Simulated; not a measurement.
# MnGe64: results and run times by method

The system is a supercell of composition MnGe64 with a charge of −1 per cell. A run at the HSE06 level (65 atoms, 1×1×1 shifted k mesh) took 2.5 min, on one NVIDIA GB300 GPU and 8 threads of an Arm Neoverse V2.

Cell: 65 atoms, edges of 11.351 Å, angles of 90°, 22.50 Å³ per atom. Single point with forces, populations and analysis of states, run with an electronic-structure code. Settings: plane waves to 420 eV with PAW; a 1×1×1 shifted k mesh; spin-polarised; symmetry off. HSE06 took 2.5 min on one NVIDIA GB300 GPU and 8 threads of an Arm Neoverse V2. Result: largest force 0.389 eV/Å.

At one k point in this cell, the results of HSE06 may be off.

Starting cell: 65 atoms, edges of 11.351 Å, angles of 90°, 22.50 Å³ per atom. Its atoms' positions may differ from those above. Relaxation of the atoms, computed with an electronic-structure code. Further output: populations. Settings: plane waves to 420 eV with PAW; a 1×1×1 shifted k mesh; no spin polarisation; symmetry off. PBEsol took 13 s on one NVIDIA GB200 GPU and 8 threads of an Arm Neoverse V2. Result: gap 0.25 eV.

The HSE06 run was launched with `dft run in.yaml --threads 8 --pin off --max-ram 118750MiB --runs-dir r --events-out ev --progress --plain --backend cuda --devices 0,`.

Times are wall-clock times, each measured once on a shared host, where other jobs can slow it. Other jobs may have used the GPU too. The times of the program are those of a development build of December 2026. With spin, its times can include a search for a lower state. Gaps lie between the cell's highest filled and lowest empty level on the k mesh. Results belong to these settings; their convergence is not shown here.
